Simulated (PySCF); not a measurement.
# C8H6O2: results and run times by method

C8H6O2 (SMILES C#CC=CC#CC(=O)OC) has 16 atoms, and is taken here as neutral and with spin multiplicity 1. An NMR calculation at the PBE0/pcSseg-1 level (200 basis functions) needed 42 s in PySCF, on 1 thread of an Arm Neoverse V1. Every run below took under a minute.

Neighbour distances: C–O 1.21 to 1.42 Å, C–C 1.20 to 1.43 Å, C–H 1.05 to 1.09 Å. NMR calculations, computed with PySCF 2.14.0 (with in-house routines). Settings: density fitting. Hardware for each run: 1 thread of an Arm Neoverse V1.
- B3LYP (pcSseg-0, 102 functions): 9.8 s; mean C shielding 79.1 ppm, mean H shielding 28.45 ppm, HOMO–LUMO gap 4.47 eV
- PBE0 (pcSseg-1, 200 functions; also field gradients, a triplet excitation and fields on a grid): 42 s; mean C shielding 79.4 ppm, mean H shielding 26.99 ppm, HOMO–LUMO gap 4.71 eV

No cost ratio is given, since the runs differ in settings.

Times are wall-clock times, each measured once on a shared host, where other jobs can slow it. Results belong to these settings; their convergence is not shown here.
